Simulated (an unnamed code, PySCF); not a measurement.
# CH9NSi4 at 4 levels of theory: results, times and hardware

CH9NSi4 (SMILES N#C[SiH2][SiH2][SiH2][SiH3]) has 15 atoms, and is taken here as neutral and with spin multiplicity 1. A run at the MP2/def2-TZVPP level (356 basis functions) needed 90 s in the unnamed code, on 2 threads of an AMD EPYC (Zen 3).

Neighbour distances: Si–Si 2.36 Å, Si–C 1.87 Å, C–N 1.16 Å, Si–H 1.49 to 1.50 Å. Single points, computed with the unnamed code. Each run used 2 threads of an AMD EPYC (Zen 3).
- MP2 (def2-TZVPP, 356 functions; 22 frozen orbitals): 90 s; energy −1254.19526 hartree, correlation energy −0.83357 hartree
- CCSD(T) (def2-SVP, 145 functions; 22 frozen orbitals): 1.9 min; energy −1253.63049 hartree, correlation energy −0.78916 hartree

No ratio is drawn from the two times, since the runs differ in settings.

Another geometry was used too. Neighbour distances: Si–Si 2.35 Å, Si–C 1.86 Å, C–N 1.16 Å, Si–H 1.49 to 1.50 Å. NMR calculation, run with PySCF 2.14.0 (with in-house routines). Settings: pcSseg-2 (370 functions); density fitting; ωB97X-D. Result: mean C shielding 55.0 ppm, mean H shielding 27.54 ppm, HOMO–LUMO gap 10.69 eV.

Another geometry was used too. Neighbour distances: Si–Si 2.32 to 2.33 Å, Si–C 1.87 Å, C–N 1.15 Å, Si–H 1.46 to 1.47 Å. Single point, computed with the unnamed code. Settings: def2-SVP (145 functions); no search from other starts. r²SCAN-D4 took 12 s on 2 threads of an AMD EPYC (Zen 3). Result: energy −1255.61753 hartree, HOMO–LUMO gap 6.29 eV.

The MP2/def2-TZVPP run was launched with `dft run input.yaml --threads 2 --pin off --max-ram 5220MiB --events-out events.jsonl --progress --plain --runs-dir runs`.

Times are wall-clock times, each measured once on a shared host, where other jobs can slow it. The unnamed code was a development build of December 2026, and later builds may differ in speed. Unless noted, its times include a search for a lower state from other starts. Results belong to these settings; their convergence is not shown here.
